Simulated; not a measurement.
# How long does r²SCAN take for Mg5CdSe6?

The system is a crystal of composition Mg5CdSe6. A run at the r²SCAN level (12 atoms, 6×6×2 k mesh) needed 13 min, on 1 thread of an Intel Xeon at 2.5 GHz (Skylake/Cascade Lake).

Cell: 12 atoms, space group P3m1, edges of 4.265, 4.265 and 20.866 Å, angles of 90°, 90° and 120°, 27.40 Å³ per atom. Single points with forces and stress, run with an electronic-structure code. Settings: no spin polarisation. Hardware for each run: 1 thread of an Intel Xeon at 2.5 GHz (Skylake/Cascade Lake).

| Method | Basis | k mesh | Gap (eV) | Pressure (GPa) | Largest force (eV/Å) | Wall time | Notes |
| --- | --- | --- | --- | --- | --- | --- | --- |
| PBE | PAW, 420 eV | 6×6×1 | 1.68 | 0.0 | 0.004 | 28 s |  |
| r²SCAN | PAW, 500 eV | 6×6×2 | 2.23 | −1.2 | 0.026 | 13 min | also bands on a path, DOS, populations and fields on a grid |

No cost ratio is given, since the runs differ in settings.

The r²SCAN run was launched with `dft run input.yaml --threads 1 --pin off --max-ram 2560MiB --backend cpu --events-out ev --progress --plain --runs-dir out`.

Each time is the wall time of a single run on a shared host, where other jobs can slow it. The program was a development build of December 2026, and later builds may differ in speed. Gaps are read on the k mesh, which can miss the band edges. The results hold for the settings shown, and need not be converged.
